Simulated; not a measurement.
# What PBE and PBE0 cost for NbO2F2

NbO2F2 has 5 atoms, and is taken here as neutral and with spin multiplicity 2. A run at the PBE0-D4/def2-TZVPD level (200 basis functions) took 5.5 s, on 4 threads of an Arm Neoverse V1, building on an earlier run. Every run below took under ten seconds.

Neighbour distances: Nb–F 1.96 Å, Nb–O 1.76 Å. Single points, computed with an electronic-structure code. Settings: def2-TZVPD (200 functions); unrestricted; no search from other starts; core potential; started from an earlier run. Hardware for each run: 4 threads of an Arm Neoverse V1.

| Method | Energy (hartree) | Wall time |
| --- | --- | --- |
| PBE-D4 | −407.15678 | 3.5 s |
| r²SCAN-D4 | −407.33950 | 7.5 s |
| PBE0-D4 | −407.07729 | 5.5 s |

No ratio to PBE-D4 is drawn for r²SCAN-D4 or PBE0-D4, because of a start from an earlier run.

The PBE0-D4 run was launched with `dft run in.yaml --threads 4 --pin off --events-out ev --progress --plain --max-ram 3916MiB`.

Each time is the wall time of a single run on a host shared with other jobs, which makes it rough. The times of the program are those of a development build of December 2026. Results belong to these settings; their convergence is not shown here.
